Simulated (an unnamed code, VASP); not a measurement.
# Timings for LaP3: PBE and HSE06

The system is a crystal of composition LaP3. A run at the HSE06 level (8 atoms, 2×2×2 k mesh) took 11 min in VASP, with 1 MPI rank on an AMD EPYC 7R13 (Zen 3).

Cell: 8 atoms, space group C2/m, edges of 5.848, 5.848 and 5.671 Å, angles of 71.8°, 71.8° and 76.8°, 21.65 Å³ per atom. Single point with forces and stress, run with VASP 6.6.1. Settings: plane waves to 400 eV with PAW (La, P); a 2×2×2 k mesh; no spin polarisation. HSE06 took 11 min with 1 MPI rank on an AMD EPYC 7R13 (Zen 3). Result: no gap, pressure −2.6 GPa, largest force 0.822 eV/Å.

The forces show that the atoms are well away from equilibrium. The time of HSE06 includes a first step with PBE, which took 28 s. A busy host probably lengthened the run of HSE06.

Another cell: 8 atoms, space group C2/m, edges of 5.847, 5.847 and 5.670 Å, angles of 71.8°, 71.8° and 76.8°, 21.64 Å³ per atom. Single point with forces and stress, computed with the unnamed code. Settings: plane waves to 420 eV with PAW; a 4×4×4 k mesh; no spin polarisation; PBE. Result: no gap, pressure −0.5 GPa, largest force 0.962 eV/Å.

The forces show that the atoms are well away from equilibrium.

Each step of the HSE06 run was launched with `mpirun -np 1 vasp_std > vasp.out`.

Each time is the wall time of a single run on a shared host, where other jobs can slow it. The 2×2×2 mesh is coarse, and a denser one would cost more. The results hold for the settings shown, and need not be converged.
